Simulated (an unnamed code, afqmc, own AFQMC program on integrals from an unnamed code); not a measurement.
# What PBE and CCSD(T) cost for AlSiH

AlSiH has 3 atoms, and is taken here as neutral and with spin multiplicity 3, which need not be its ground state. A run at the CCSD(T)/def2-QZVPP level (170 basis functions) finished in 18 s in the unnamed code, on 4 threads of an Arm Neoverse V2.

Neighbour distances: Al–Si 2.33 Å, Al–H 1.60 Å. The geometry need not be a minimum. Single points, run with the unnamed code.

| Method | Basis | Energy (hartree) | Correlation energy (hartree) | Wall time | Hardware | Notes |
| --- | --- | --- | --- | --- | --- | --- |
| PBE | 6-31G (28 functions) | −532.08600 | – | 0.78 s | 1 thread, Arm Neoverse V1 | unrestricted |
| revPBE | 6-31G (28 functions) | −532.26445 | – | 0.78 s | 1 thread, Arm Neoverse V1 | unrestricted |
| B97M-V | 6-31G (28 functions) | −532.24302 | – | 7.0 s | 1 thread, Arm Neoverse V1 | unrestricted |
| r²SCAN | 6-31G (28 functions) | −532.31158 | – | 2.1 s | 1 thread, Arm Neoverse V1 | unrestricted |
| HF | 6-31G (28 functions) | −531.28644 | – | 0.27 s | 1 thread, Arm Neoverse V1 | unrestricted |
| B3LYP | 6-31G (28 functions) | −532.40749 | – | 0.99 s | 1 thread, Arm Neoverse V1 | unrestricted |
| HSE06 | 6-31G (28 functions) | −532.11936 | – | 1.2 s | 1 thread, Arm Neoverse V1 | unrestricted |
| PBE0 | 6-31G (28 functions) | −532.13130 | – | 0.96 s | 1 thread, Arm Neoverse V1 | unrestricted |
| PBE-QIDH | 6-31G (28 functions) | −531.91032 | – | 1.1 s | 1 thread, Arm Neoverse V1 | 10 frozen orbitals; unrestricted |
| MP2 | 6-31G (28 functions) | −531.34720 | −0.06077 | 0.30 s | 1 thread, Arm Neoverse V1 | 10 frozen orbitals; unrestricted |
| RPA@PBE | 6-31G (28 functions) | −531.42363 | −0.15225 | 1.6 s | 1 thread, Arm Neoverse V1 | 10 frozen orbitals; unrestricted |
| FIC-NEVPT4(SD)(8,5) | 6-31G (28 functions) | −531.36367 | – | 0.48 s | 1 thread, Arm Neoverse V1 | frozen core; restricted open-shell; density fitting |
| CCSD | 6-31G (28 functions) | −531.36918 | −0.08275 | 1.0 s | 1 thread, Arm Neoverse V1 | 10 frozen orbitals; unrestricted |
| CCSD(T) | 6-31G (28 functions) | −531.37186 | −0.08543 | 1.1 s | 1 thread, Arm Neoverse V1 | 10 frozen orbitals; unrestricted |
| CCSD(T) | def2-TZVPP (98 functions) | −531.54146 | −0.18135 | 9.5 s | 1 × NVIDIA H100 + 2 threads, AMD EPYC 7R13 (Zen 3) | 10 frozen orbitals; unrestricted |
| CCSD(T) | def2-QZVPP (170 functions) | −531.56447 | −0.18956 | 18 s | 4 threads, Arm Neoverse V2 | 10 frozen orbitals; unrestricted |
| CCSDT | 6-31G (28 functions) | −531.37295 | −0.08651 | 1.2 s | 1 thread, Arm Neoverse V1 | 10 frozen orbitals; unrestricted; no search from other starts |
| CCSDT(Q) | 6-31G (28 functions) | −531.37317 | −0.08673 | 3.1 s | 1 thread, Arm Neoverse V1 | 10 frozen orbitals; unrestricted |
| CCSDTQ | 6-31G (28 functions) | −531.37318 | −0.08674 | 21 s | 1 thread, Arm Neoverse V1 | 10 frozen orbitals; unrestricted |
| full CI | 6-31G (28 functions) | −531.37319 | – | 18 s | 1 thread, Arm Neoverse V1 | 10 frozen orbitals; restricted open-shell |

No ratio to PBE/6-31G is drawn for the higher levels, because of different hardware or settings or searches for a lower state. CCSDTQ/6-31G lies 1.32 millihartree below CCSD(T)/6-31G.

The geometry is the same as above. Single point, computed with afqmc (an in-house AFQMC program). Settings: cc-pVDZ (41 functions); unrestricted; 8 correlated electrons; integrals made beforehand. AFQMC/HF (phaseless, with the HF trial state; statistical error 0.74 millihartree) result: energy −531.50499 hartree.

The CCSD(T)/def2-QZVPP run was launched with `dft run in.yaml --threads 4 --pin off --events-out ev --progress --plain --max-ram 9574MiB`.

Each time is the wall time of a single run on a shared host, where other jobs can slow it. Other jobs may have used the GPU too. The unnamed code was a development build of December 2026, and later builds may differ in speed. Unless noted, its times include a search for a lower state from other starts. Results belong to these settings; their convergence is not shown here.
